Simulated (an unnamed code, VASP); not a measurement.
# How long does HSE06 take for SrTiO3?

The system is a periodic cell of composition SrTiO3. A run at the HSE06 level (40 atoms, 1×1×1 k mesh) needed 19 min in VASP, with 1 MPI rank on an Intel Xeon Platinum 8488C (Sapphire Rapids).

Cell: 40 atoms, edges of 7.776 Å, angles of 90°, 11.76 Å³ per atom. Single points with forces and stress, run with VASP 6.6.1. Settings: no spin polarisation.

| Method | Basis | k mesh | Gap (eV) | Pressure (GPa) | Largest force (eV/Å) | Wall time | Hardware | Notes |
| --- | --- | --- | --- | --- | --- | --- | --- | --- |
| PBEsol | PAW (O, Sr_sv, Ti_sv), 600 eV | 1×1×1 shifted | 2.67 | 0.5 | 0.027 | 18 min | 1 MPI rank, AMD EPYC 7R13 (Zen 3) | symmetry off; also fields on a grid |
| HSE06 | PAW (O, Sr_sv, Ti_sv), 520 eV | 1×1×1 | 3.16 | 2.9 | 0.209 | 19 min | 1 MPI rank, Intel Xeon Platinum 8488C (Sapphire Rapids) | PRECFOCK = Fast |

No ratio is drawn from the two times, since the runs differ in hardware and settings. The time of HSE06 includes a first step with PBE, which took 3.6 min.

The cell is the same as above. Single point with forces, populations and analysis of states, run with the unnamed code. Settings: plane waves to 420 eV with PAW; a 1×1×1 k mesh; no spin polarisation. HSE06 result: gap 3.15 eV, largest force 0.225 eV/Å.

A busy host probably lengthened the run of HSE06.

Each step of the HSE06 (VASP) run was launched with `mpirun -np 1 vasp_gam > vasp.out`.

Each time is the wall time of a single run on a host shared with other jobs, which makes it rough. The unnamed code was a development build of December 2026. Gaps are read on the k mesh, which can miss the band edges. The 1×1×1 mesh is coarse, and a denser one would cost more. Results belong to these settings; their convergence is not shown here.
